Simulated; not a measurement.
# CH4Zn at 2 levels of theory: results, times and hardware

CH4Zn has 6 atoms, and is taken here as neutral and with spin multiplicity 1. A run at the r²SCAN-D4/def2-SVP level (65 basis functions) finished in 1.5 s, on 2 threads of an Arm Neoverse N1.

Neighbour distances: C–H 1.08 Å. No bond of normal length joins CH4 and Zn, which come within 3.48 Å. Single points, run with an electronic-structure code. Each run used 2 threads of an Arm Neoverse N1.
- r²SCAN-D4 (def2-SVP, 65 functions; no search from other starts): 1.5 s; energy −1819.55717 hartree, HOMO–LUMO gap 6.15 eV
- HF (STO-3G, 27 functions): 6.3 s; energy −1796.90412 hartree

No cost ratio is given, since the runs differ in settings.

The r²SCAN-D4/def2-SVP run was launched with `dft run input.yaml --threads 2 --pin off --max-ram 5220MiB --events-out events.jsonl --progress --plain --runs-dir runs`.

Each time is the wall time of a single run on a host shared with other jobs, which makes it rough. The times of the program are those of a development build of December 2026. Unless noted, its times include a search for a lower state from other starts. Results belong to these settings; their convergence is not shown here.
